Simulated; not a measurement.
# What r²SCAN and CCSD(T) cost for C4H2FNO2

C4H2FNO2 (SMILES O=c1nc(F)cco1) has 10 atoms, and is taken here as neutral and with spin multiplicity 1. A run at the CCSD(T)/def2-SVP level (122 basis functions) finished in 33 s, on 2 threads of an Intel Xeon at 2.7 GHz. Every run below took under a minute.

Neighbour distances include: C–F 1.31 Å, C–O 1.19 to 1.43 Å, C–N 1.28 to 1.37 Å, C–C 1.35 to 1.43 Å. Single points, run with an electronic-structure code. Each run used 2 threads of an Intel Xeon at 2.7 GHz.
- MP2 (def2-TZVPP, 276 functions; 8 frozen orbitals): 11 s; energy −457.92128 hartree, correlation energy −1.49804 hartree
- CCSD(T) (def2-SVP, 122 functions; 8 frozen orbitals): 33 s; energy −457.13911 hartree, correlation energy −1.26175 hartree

No ratio is drawn from the two times, since the runs differ in settings.

Another geometry was used too. Neighbour distances include: C–F 1.32 Å, C–O 1.19 to 1.43 Å, C–N 1.28 to 1.36 Å, C–C 1.36 to 1.42 Å. Single point, run with an electronic-structure code. Settings: def2-SVP (122 functions); no search from other starts. r²SCAN-D4 took 2.0 s on 2 threads of an Intel Xeon at 2.7 GHz. Result: energy −458.08782 hartree.

The CCSD(T)/def2-SVP run was launched with `dft run input.yaml --threads 2 --pin off --max-ram 4350MiB --events-out events.jsonl --progress --plain --runs-dir runs`.

Each time is the wall time of a single run on a host shared with other jobs, which makes it rough. The times of the program are those of a development build of December 2026. Unless noted, its times include a search for a lower state from other starts. The results hold for the settings shown, and need not be converged.
